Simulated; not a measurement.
# Timings for C5H7NO2: r²SCAN, CCSD(T) and more

C5H7NO2 (SMILES COC1OCC1C#N) has 15 atoms, and is taken here as neutral and with spin multiplicity 1. A run at the CCSD(T)/def2-SVP level (147 basis functions) took 1.7 min, on 2 threads of an Arm Neoverse V1.

Neighbour distances: C–O 1.37 to 1.43 Å, C–N 1.16 Å, C–C 1.45 to 1.55 Å, C–H 1.10 to 1.11 Å. Single points, run with an electronic-structure code. Each run used 2 threads of an Arm Neoverse V1.

| Method | Basis | Energy (hartree) | Correlation energy (hartree) | Wall time | Notes |
| --- | --- | --- | --- | --- | --- |
| MP2 | def2-TZVPP (346 functions) | −399.15560 | −1.46700 | 23 s | 8 frozen orbitals |
| CCSD(T) | def2-SVP (147 functions) | −398.50625 | −1.28009 | 1.7 min | 8 frozen orbitals |

No cost ratio is given, since the runs differ in settings.

Another geometry was used too. Neighbour distances: C–O 1.38 to 1.43 Å, C–N 1.14 Å, C–C 1.43 to 1.54 Å, C–H 1.09 to 1.10 Å. Single point, computed with an electronic-structure code. Settings: def2-SVP (147 functions); no search from other starts. r²SCAN-D4 took 4.8 s on 2 threads of an Arm Neoverse V1. Result: energy −399.35222 hartree, HOMO–LUMO gap 6.56 eV.

The CCSD(T)/def2-SVP run was launched with `dft run input.yaml --threads 2 --pin off --max-ram 5220MiB --events-out events.jsonl --progress --plain --runs-dir runs`.

Times are wall-clock times, each measured once on a shared host, where other jobs can slow it. The times of the program are those of a development build of December 2026. Unless noted, its times include a search for a lower state from other starts. Results belong to these settings; their convergence is not shown here.
